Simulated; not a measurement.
# Timings for GeSiH6O: r²SCAN and BCCD(T)

GeSiH6O (SMILES O[SiH2][GeH3]) has 9 atoms, and is taken here as neutral and with spin multiplicity 3, which need not be its ground state. A run at the BCCD(T)/pcseg-0 level (56 basis functions) finished in 34 s, on 1 thread of an AMD EPYC 9R45 (Zen 5).

Neighbour distances include: Ge–Si 2.37 Å, Si–O 1.65 Å, Ge–H 1.54 Å, Si–H 1.49 Å. Single point, computed with an electronic-structure code. Settings: pcseg-0 (56 functions); unrestricted. BCCD(T) (15 frozen orbitals) took 34 s on 1 thread of an AMD EPYC 9R45 (Zen 5). Result: energy −2439.39332 hartree, correlation energy −0.28630 hartree.

Another geometry was used too. Neighbour distances include: Ge–Si 2.34 Å, Si–O 1.62 Å, Ge–H 1.50 to 1.51 Å, Si–H 1.46 to 1.47 Å. Single point, computed with an electronic-structure code. Settings: def2-SVP (94 functions); unrestricted; no search from other starts. r²SCAN-D4 took 11 s on 1 thread of an AMD EPYC (Zen 3). Result: energy −2444.65431 hartree.

The BCCD(T)/pcseg-0 run was launched with `dft run job.yaml --threads 1 --pin off --max-ram 2610MiB --events-out events.jsonl --progress --plain --runs-dir runs`.

Times are wall-clock times, each measured once on a host shared with other jobs, which makes it rough. The program was a development build of December 2026, and later builds may differ in speed. Unless noted, its times include a search for a lower state from other starts. Results belong to these settings; their convergence is not shown here.
